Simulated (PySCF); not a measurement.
# C6H6 at 7 levels of theory: results, times and hardware

C6H6 (SMILES CC#CC#CC) has 12 atoms, and is taken here as neutral and with spin multiplicity 3, which need not be its ground state. A run at the B3LYP/6-31G* level (96 basis functions) finished in 84 s in PySCF, on 1 thread of an Arm Neoverse V1.

Neighbour distances: C–C 1.21 to 1.44 Å, C–H 1.09 Å. Single points, computed with PySCF 2.14.0. Settings: 6-31G* (96 functions); unrestricted. Hardware for each run: 1 thread of an Arm Neoverse V1.

| Method | Energy (hartree) | Dipole (D) | Wall time |
| --- | --- | --- | --- |
| PBE | −231.66406 | 0.05 | 63 s |
| revPBE | −231.91811 | 0.05 | 64 s |
| M06-L | −231.94751 | 0.05 | 2.8 min |
| r²SCAN | −231.83117 | 0.05 | 2.6 min |
| B3LYP | −231.96365 | 0.20 | 84 s |
| BHLYP | −231.80841 | 0.18 | 78 s |
| PBE0 | −231.67047 | 0.20 | 84 s |

At the same numerical settings on the same kind of machine, r²SCAN took about 2.5 times as long as PBE, and PBE0 about 1.3 times.

The B3LYP run was launched with `OMP_NUM_THREADS=1 python calc.py`.

Times are wall-clock times, each measured once on a shared host, where other jobs can slow it. The results hold for the settings shown, and need not be converged.
